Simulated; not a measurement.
# What PBE and MP2 cost for Nb3Si3

Nb3Si3 has 6 atoms, and is taken here as neutral and with spin multiplicity 4, which need not be its ground state. A run at the MP2/def2-TZVP level (231 basis functions) took 20 s, on 4 threads of an Arm Neoverse V2, building on an earlier run. Every run below took under five minutes.

Neighbour distances: Nb–Nb 2.39 to 2.64 Å, Nb–Si 2.54 to 2.66 Å, Si–Si 2.38 Å. Single points, computed with an electronic-structure code. Settings: def2-TZVP (231 functions); unrestricted; no search from other starts; core potential; started from an earlier run. Hardware for each run: 4 threads of an Arm Neoverse V2.

| Method | Energy (hartree) | Correlation energy (hartree) | Wall time | Notes |
| --- | --- | --- | --- | --- |
| PBE-D4 | −1039.06445 | – | 10 s |  |
| r²SCAN-D4 | −1039.39551 | – | 32 s |  |
| B3LYP-D4 | −1039.45550 | – | 27 s |  |
| PBE0-D4 | −1038.97701 | – | 28 s |  |
| ωB97X-V | −1038.99797 | – | 2.9 min |  |
| MP2 | −1037.17927 | −1.47121 | 20 s | 15 frozen orbitals |

No ratio to PBE-D4 is drawn for the higher levels, because of a start from an earlier run. ⟨S²⟩ of the unrestricted determinant reaches 6.78, against 3.75 for a pure spin state.

The MP2 run was launched with `dft run in.yaml --threads 4 --pin off --events-out ev --progress --plain --max-ram 4787MiB`.

Times are wall-clock times, each measured once on a shared host, where other jobs can slow it. The program was a development build of December 2026, and later builds may differ in speed. The results hold for the settings shown, and need not be converged.
